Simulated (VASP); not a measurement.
# Timings for Ti: PBE, r²SCAN and more

The system is a crystal of composition Ti. A relaxation of cell and atoms at the r²SCAN level (4 atoms, 4×4×4 k mesh) needed 40 min in VASP, with 1 MPI rank on an Intel Xeon 6975P-C (Granite Rapids).

Starting cell: 4 atoms, space group Cmce, edges of 4.318, 4.318 and 4.395 Å, angles of 90°, 90° and 118.9°, 17.93 Å³ per atom. Relaxations of cell and atoms, run with VASP 6.6.1. Settings: plane waves to 600 eV with PAW (Ti_sv); a 4×4×4 k mesh; no spin polarisation.

| Method | Relaxed volume (Å³/atom) | Gap (eV) | Wall time | Hardware |
| --- | --- | --- | --- | --- |
| PBE | 18.58 | none | 9.8 min | 1 MPI rank, AMD EPYC 9R45 (Zen 5) |
| PBEsol | 17.62 | none | 16 min | 1 MPI rank, Intel Xeon Platinum 8259CL (Cascade Lake) |
| r²SCAN | 18.49 | none | 40 min | 1 MPI rank, Intel Xeon 6975P-C (Granite Rapids) |

No ratio to PBE is drawn for r²SCAN, since the runs differ in hardware and settings. The cell relaxes to 18.49 Å³ per atom with r²SCAN, against 18.58 with PBE. The time of r²SCAN includes a first step with PBE, which took 20 s.

Each step of the r²SCAN run was launched with `mpirun -np 1 vasp_std > vasp.out`.

Times are wall-clock times, each measured once on a shared host, where other jobs can slow it. The results hold for the settings shown, and need not be converged.
